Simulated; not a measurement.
# Li64Se31 at 2 levels of theory: results, times and hardware

The system is a supercell of composition Li64Se31 with a charge of +2 per cell. A run at the HSE06 level (95 atoms, 1×1×1 shifted k mesh) took 52 s, on one NVIDIA GB300 GPU and 8 threads of an Arm Neoverse V2.

Cell: 95 atoms, edges of 11.895 Å, angles of 90°, 17.71 Å³ per atom. Single point with forces, populations and analysis of states, run with an electronic-structure code. Settings: plane waves to 420 eV with PAW; a 1×1×1 shifted k mesh; no spin polarisation; symmetry off. HSE06 took 52 s on one NVIDIA GB300 GPU and 8 threads of an Arm Neoverse V2. Result: gap 3.30 eV, largest force 0.049 eV/Å.

Starting cell: 95 atoms, edges of 11.895 Å, angles of 90°, 17.71 Å³ per atom. Its atoms' positions may differ from those above. Relaxation of the atoms, run with an electronic-structure code. Further output: populations. Settings: plane waves to 420 eV with PAW; a 1×1×1 shifted k mesh; no spin polarisation; symmetry off. PBEsol took 6.8 s on one NVIDIA GB300 GPU and 8 threads of an Arm Neoverse V2. Result: gap 2.40 eV.

The HSE06 run was launched with `dft run in.yaml --threads 8 --pin off --max-ram 118750MiB --runs-dir r --events-out ev --progress --plain --backend cuda --devices 0,`.

Each time is the wall time of a single run on a host shared with other jobs, which makes it rough. Other jobs may have used the GPU too. The times of the program are those of a development build of December 2026. Gaps lie between the cell's highest filled and lowest empty level on the k mesh. The results hold for the settings shown, and need not be converged.
